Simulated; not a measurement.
# The cost of calculations on C3H6Al

C3H6Al (SMILES [AlH+][CH]1CC1) has 10 atoms, and is taken here with a charge of +1 and with spin multiplicity 1. A run at the r²SCAN-D4/def2-SVP level (90 basis functions) took 3.3 s, on 1 thread of an Arm Neoverse V1. Every run below took under ten seconds.

Neighbour distances: Al–C 1.94 Å, C–C 1.48 to 1.53 Å, Al–H 1.54 Å, C–H 1.08 to 1.10 Å. Single points, run with an electronic-structure code. Each one ran with 1 thread of an Arm Neoverse V1.
- r²SCAN-D4 (def2-SVP, 90 functions; no search from other starts): 3.3 s; energy −359.76294 hartree
- HF (STO-3G, 30 functions): 0.18 s; energy −354.52659 hartree

No ratio is drawn from the two times, since the runs differ in settings.

The r²SCAN-D4/def2-SVP run was launched with `dft run input.yaml --threads 1 --pin off --max-ram 2610MiB --events-out events.jsonl --progress --plain --runs-dir runs`.

Each time is the wall time of a single run on a host shared with other jobs, which makes it rough. The times of the program are those of a development build of December 2026. Unless noted, its times include a search for a lower state from other starts. Results belong to these settings; their convergence is not shown here.
